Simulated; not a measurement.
# Timings for GeCl3: PBE, RPA@PBE and more

GeCl3 has 4 atoms, and is taken here as neutral and with spin multiplicity 4, which need not be its ground state. A run at the RPA@PBE/cc-pVDZ level (81 basis functions) needed 33 s, on 1 thread of an AMD EPYC 7R13 (Zen 3).

Neighbour distances: Ge–Cl 2.15 Å. Single points, run with an electronic-structure code. Settings: cc-pVDZ (81 functions); unrestricted. Each run used 1 thread of an AMD EPYC 7R13 (Zen 3).

| Method | Energy (hartree) | Correlation energy (hartree) | Wall time | Notes |
| --- | --- | --- | --- | --- |
| PBE | −3456.57484 | – | 29 s |  |
| r²SCAN | −3457.34590 | – | 66 s |  |
| HF | −3453.69038 | – | 42 s |  |
| B3LYP | −3457.51978 | – | 52 s |  |
| PBE0 | −3456.72007 | – | 20 s |  |
| ωB97M-V | −3457.23449 | – | 64 s |  |
| B2PLYP | −3456.56220 | – | 43 s | 29 frozen orbitals |
| RPA@PBE | −3454.42901 | −0.82660 | 33 s | 29 frozen orbitals |

No ratio to PBE is drawn for the higher levels, because of searches for a lower state.

The RPA@PBE run was launched with `dft run in.yaml --threads 1 --pin off --events-out ev --progress --plain --max-ram 4096MiB --backend cpu`.

Times are wall-clock times, each measured once on a host shared with other jobs, which makes it rough. The times of the program are those of a development build of December 2026. Unless noted, its times include a search for a lower state from other starts. The results hold for the settings shown, and need not be converged.
